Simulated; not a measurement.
# The cost of calculations on AgTlTe

The system is a crystal of composition AgTlTe. A relaxation of cell and atoms at the r²SCAN+rVV10 level (6 atoms, 6×6×4 k mesh) finished in 3.9 min, on 2 threads of an Intel Xeon at 2.7 GHz.

Starting cell: 6 atoms, space group P4/nmm, edges of 4.590, 4.590 and 7.946 Å, angles of 90°, 27.90 Å³ per atom. Relaxation of cell and atoms, computed with an electronic-structure code. Further output: fields on a grid. Settings: plane waves to 500 eV with PAW; a 6×6×4 k mesh; no spin polarisation. r²SCAN+rVV10 took 3.9 min on 2 threads of an Intel Xeon at 2.7 GHz. Result: relaxed volume 28.76 Å³/atom, gap 0.64 eV.

Starting cell: 6 atoms, space group P1, edges of 4.574, 4.603 and 7.964 Å, angles of 89.8°, 88.9° and 90.6°, 27.94 Å³ per atom. Relaxation of cell and atoms, run with an electronic-structure code. Settings: plane waves to 420 eV with PAW; a 4×4×2 k mesh; no spin polarisation. PBEsol took 2.6 min on 2 threads of an Intel Xeon at 2.7 GHz. Result: relaxed volume 26.30 Å³/atom, gap 0.67 eV.

The r²SCAN+rVV10 run was launched with `dft run input.yaml --threads 2 --pin off --max-ram 2211MiB --backend cpu --events-out ev --progress --plain --runs-dir out`.

Each time is the wall time of a single run on a shared host, where other jobs can slow it. The program was a development build of December 2026, and later builds may differ in speed. Gaps are read on the k mesh, which can miss the band edges. Results belong to these settings; their convergence is not shown here.
